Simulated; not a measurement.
# ScGaO3: results and run times by method

The system is a crystal of composition ScGaO3. A run at the r²SCAN level (20 atoms, 4×3×5 k mesh) took 70 s, on 1 thread of an Arm Neoverse V2. Every run below took under five minutes.

Cell: 20 atoms, space group Pnma, edges of 5.384, 7.590 and 5.065 Å, angles of 90°, 10.35 Å³ per atom. Single points with forces, stress, populations and field gradients, computed with an electronic-structure code. Settings: a 4×3×5 k mesh; no spin polarisation. Each run used 1 thread of an Arm Neoverse V2.
- PBE (plane waves to 420 eV with PAW): 33 s; gap 4.07 eV, pressure −0.1 GPa, largest force 0.061 eV/Å
- r²SCAN (plane waves to 500 eV with PAW): 70 s; gap 4.76 eV, pressure −6.7 GPa, largest force 0.162 eV/Å

No ratio is drawn from the two times, since the runs differ in settings.

The r²SCAN run was launched with `dft run input.yaml --threads 1 --pin off --max-ram 2560MiB --backend cpu --events-out ev --progress --plain --runs-dir out`.

Times are wall-clock times, each measured once on a shared host, where other jobs can slow it. The times of the program are those of a development build of December 2026. Gaps are read on the k mesh, which can miss the band edges. The results hold for the settings shown, and need not be converged.
